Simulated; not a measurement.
La3NO2: results and run times by method

The system is a crystal of composition La3NO2. A run at the r²SCAN level (6 atoms, 12×12×4 k mesh) finished in 10 s, on 1 thread of an AMD EPYC 9R45 (Zen 5). Every run below took under a minute.

Cell: 6 atoms, space group P-3m1, edges of 3.686, 3.686 and 9.015 Å, angles of 90°, 90° and 120°, 17.68 Å³ per atom. Single points with forces and stress, computed with an electronic-structure code. Settings: a 12×12×4 k mesh; no spin polarisation. Each one ran with 1 thread of an AMD EPYC 9R45 (Zen 5).

Method  Basis        Gap (eV)  Pressure (GPa)  Largest force (eV/Å)  Wall time  Notes
PBE     PAW, 420 eV  none      0.0             0.003                 30 s       also bands on a path, DOS, Bader charges, populations and fields on a grid
r²SCAN  PAW, 500 eV  none      −0.9            0.034                 10 s

No cost ratio is given, since the runs differ in settings.

The r²SCAN run was launched with:
    dft run input.yaml --threads 1 --pin off --max-ram 2560MiB --backend cpu --events-out ev --progress --plain --runs-dir out

Each time is the wall time of a single run on a shared host, where other jobs can slow it. The program was a development build of December 2026, and later builds may differ in speed. Results belong to these settings; their convergence is not shown here.
